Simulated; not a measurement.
# C5H9N3: results and run times by method

C5H9N3 (SMILES Cc1nnc(C)n1C) has 17 atoms, and is taken here as neutral and with spin multiplicity 1. A run at the CCSD(T)/def2-SVP level (157 basis functions) needed 14 s, on 4 threads of an AMD EPYC 9R45 (Zen 5). Every run below took under a minute.

Neighbour distances: N–N 1.37 Å, C–N 1.32 to 1.45 Å, C–C 1.49 Å, C–H 1.11 Å. Single points, computed with an electronic-structure code. Each run used 4 threads of an AMD EPYC 9R45 (Zen 5).
- MP2 (def2-TZVPP, 374 functions; 8 frozen orbitals): 4.2 s; energy −359.48047 hartree, correlation energy −1.44279 hartree
- CCSD(T) (def2-SVP, 157 functions; 8 frozen orbitals): 14 s; energy −358.92146 hartree, correlation energy −1.28366 hartree

No ratio is drawn from the two times, since the runs differ in settings.

Another geometry was used too. Neighbour distances: N–N 1.35 Å, C–N 1.30 to 1.43 Å, C–C 1.48 Å, C–H 1.09 Å. Single point, computed with an electronic-structure code. Settings: def2-SVP (157 functions); no search from other starts. r²SCAN-D4 took 0.68 s on 4 threads of an AMD EPYC 9R45 (Zen 5). Result: energy −359.72541 hartree.

The CCSD(T)/def2-SVP run was launched with `dft run input.yaml --threads 4 --pin off --max-ram 7830MiB --events-out events.jsonl --progress --plain --runs-dir runs`.

Times are wall-clock times, each measured once on a host shared with other jobs, which makes it rough. The times of the program are those of a development build of December 2026. Unless noted, its times include a search for a lower state from other starts. The results hold for the settings shown, and need not be converged.
